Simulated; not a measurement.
The cost of calculations on CH3ClFY

CH3ClFY (SMILES [CH3][Y]([F])[Cl]) has 7 atoms, and is taken here as neutral and with spin multiplicity 3, which need not be its ground state. A run at the CCSD(T)/def2-SVP level (92 basis functions) needed 2.9 min, on 1 thread of an Arm Neoverse V1. Every run below took under five minutes.

Neighbour distances: Y–Cl 2.47 Å, Y–F 1.98 Å, Y–C 2.33 Å, C–H 1.10 Å. Single points, run with an electronic-structure code. Settings: def2-SVP (92 functions); unrestricted; core potential. Hardware for each run: 1 thread of an Arm Neoverse V1.

Method   Energy (hartree)  Correlation energy (hartree)  Wall time  Notes
BLYP     −637.99623        –                             27 s
PBE      −637.72811        –                             27 s
r²SCAN   −637.99050        –                             56 s
HF       −636.25368        –                             9.0 s
B3LYP    −638.09429        –                             39 s
PBE0     −637.75488        –                             36 s
MP2      −636.86991        −0.61622                      7.5 s      7 frozen orbitals
CCSD(T)  −636.92207        −0.66839                      2.9 min    7 frozen orbitals

No ratio to PBE is drawn for the higher levels, because of different settings or searches for a lower state. MP2 gives 92 % of the correlation energy of CCSD(T).

The CCSD(T) run was launched with:
    dft run molecule.yaml --threads 1 --pin off --max-ram 2610MiB --events-out events.jsonl --progress --plain --runs-dir runs

Times are wall-clock times, each measured once on a host shared with other jobs, which makes it rough. The times of the program are those of a development build of December 2026. Unless noted, its times include a search for a lower state from other starts. Results belong to these settings; their convergence is not shown here.
